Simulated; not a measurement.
# The cost of calculations on B2Si2H8

B2Si2H8 (SMILES B[BH2-][SiH+][SiH3]) has 12 atoms, and is taken here as neutral and with spin multiplicity 1. A run at the r²SCAN-D4/def2-SVP level (104 basis functions) finished in 0.88 s, on 2 threads of an Intel Xeon 6975P-C (Granite Rapids).

Neighbour distances include: Si–Si 2.33 Å, B–Si 1.93 Å, B–B 1.69 Å, Si–H 1.47 to 1.50 Å. Single points, computed with an electronic-structure code. Each one ran with 2 threads of an Intel Xeon 6975P-C (Granite Rapids).
- r²SCAN-D4 (def2-SVP, 104 functions; no search from other starts): 0.88 s; energy −633.06729 hartree, HOMO–LUMO gap 2.36 eV
- HF (STO-3G, 36 functions): 0.12 s; energy −624.51680 hartree

No ratio is drawn from the two times, since the runs differ in settings.

The r²SCAN-D4/def2-SVP run was launched with `dft run input.yaml --threads 2 --pin off --max-ram 4350MiB --events-out events.jsonl --progress --plain --runs-dir runs`.

Times are wall-clock times, each measured once on a host shared with other jobs, which makes it rough. The times of the program are those of a development build of December 2026. Unless noted, its times include a search for a lower state from other starts. The results hold for the settings shown, and need not be converged.
